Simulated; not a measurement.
# The cost of calculations on B7Si

B7Si has 8 atoms, and is taken here as neutral and with spin multiplicity 2. A run at the CCSD(T)/def2-SVP level (116 basis functions) finished in 25 s, on 4 threads of an Arm Neoverse V1, building on an earlier run. Every run below took under a minute.

Neighbour distances: B–Si 1.90 to 2.05 Å, B–B 1.54 to 1.78 Å. Single points, computed with an electronic-structure code. Settings: unrestricted; no search from other starts; started from an earlier run. Hardware for each run: 4 threads of an Arm Neoverse V1.

| Method | Basis | Energy (hartree) | Correlation energy (hartree) | Dipole (D) | Wall time | Notes |
| --- | --- | --- | --- | --- | --- | --- |
| PBE-D4 | def2-TZVP (254 functions) | −462.85738 | – | 0.42 | 6.5 s | also forces |
| r²SCAN-D4 | def2-TZVP (254 functions) | −463.12723 | – | – | 13 s |  |
| BHLYP-D4 | def2-TZVP (254 functions) | −463.14874 | – | – | 15 s |  |
| PBE0-D4 | def2-TZVP (254 functions) | −462.89751 | – | – | 13 s |  |
| ωB97M-V | def2-TZVP (254 functions) | −463.15235 | – | – | 25 s |  |
| CCSD(T) | def2-SVP (116 functions) | −461.91552 | −0.71729 | – | 25 s | 12 frozen orbitals |

No ratio to PBE-D4/def2-TZVP is drawn for the higher levels, since the runs differ in settings. ⟨S²⟩ of the unrestricted determinant reaches 1.22, against 0.75 for a pure spin state.

The CCSD(T)/def2-SVP run was launched with `dft run in.yaml --threads 4 --pin off --events-out ev --progress --plain --max-ram 4787MiB`.

Times are wall-clock times, each measured once on a shared host, where other jobs can slow it. The times of the program are those of a development build of December 2026. Results belong to these settings; their convergence is not shown here.
